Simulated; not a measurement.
# How long does CCSD(T) take for C2H3AlS?

C2H3AlS has 7 atoms, and is taken here as neutral and with spin multiplicity 1. A run at the CCSD(T)/def2-TZVPP level (188 basis functions) took 48 s, on 2 threads of an Arm Neoverse V2. Every run below took under a minute.

Neighbour distances include: Al–S 2.19 Å, C–S 1.85 Å, Al–C 1.88 to 2.32 Å, C–C 1.51 Å. Single points, computed with an electronic-structure code. Settings: def2-TZVPP (188 functions). Each run used 2 threads of an Arm Neoverse V2.
- PBE-D4: 2.4 s; energy −718.20309 hartree
- r²SCAN-D4: 5.0 s; energy −718.50063 hartree
- B3LYP-D4: 2.7 s; energy −718.64803 hartree
- PBE0-D4: 2.9 s; energy −718.25513 hartree, HOMO–LUMO gap 2.37 eV
- ωB97M-V: 9.5 s; energy −718.52218 hartree
- CCSD(T) (12 frozen orbitals): 48 s; energy −717.51736 hartree, correlation energy −0.65355 hartree

With matching settings and hardware, r²SCAN-D4 took about 2.1 times as long as PBE-D4, ωB97M-V about 4.0 times and CCSD(T) about 20 times.

The CCSD(T) run was launched with `dft run in.yaml --threads 2 --pin off --events-out ev --progress --plain --max-ram 4352MiB`.

Each time is the wall time of a single run on a shared host, where other jobs can slow it. The program was a development build of December 2026, and later builds may differ in speed. Unless noted, its times include a search for a lower state from other starts. Results belong to these settings; their convergence is not shown here.
